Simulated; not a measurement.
# Timings for C2H2Cl3F3OTi: CAM-B3LYP and MP2

C2H2Cl3F3OTi has 12 atoms, and is taken here with a charge of −1 and with spin multiplicity 2. A run at the MP2/cc-pVTZ-DK level (378 basis functions) finished in 34 s, on one NVIDIA H100 GPU and 4 threads of an AMD EPYC 7R13 (Zen 3). Every run below took under a minute.

Neighbour distances include: Ti–Cl 2.17 to 2.18 Å, Ti–O 1.74 Å, C–F 1.33 to 1.34 Å, C–O 1.38 Å. Single points with forces, run with an electronic-structure code. Settings: cc-pVTZ-DK (378 functions); unrestricted. Hardware for each run: one NVIDIA H100 GPU and 4 threads of an AMD EPYC 7R13 (Zen 3).
- CAM-B3LYP-D3(BJ)-ATM: 27 s; energy −2691.77884 hartree
- MP2 (26 frozen orbitals): 34 s; energy −2688.76745 hartree, correlation energy −2.25634 hartree

No cost ratio is given, because of searches for a lower state.

The MP2 run was launched with `dft run in.yaml --threads 4 --pin off --events-out ev --progress --plain --max-ram 46080MiB --backend cuda --devices 0, --max-vram 37GiB`.

Each time is the wall time of a single run on a shared host, where other jobs can slow it. Other jobs may have used the GPU too. The program was a development build of December 2026, and later builds may differ in speed. Unless noted, its times include a search for a lower state from other starts. Results belong to these settings; their convergence is not shown here.
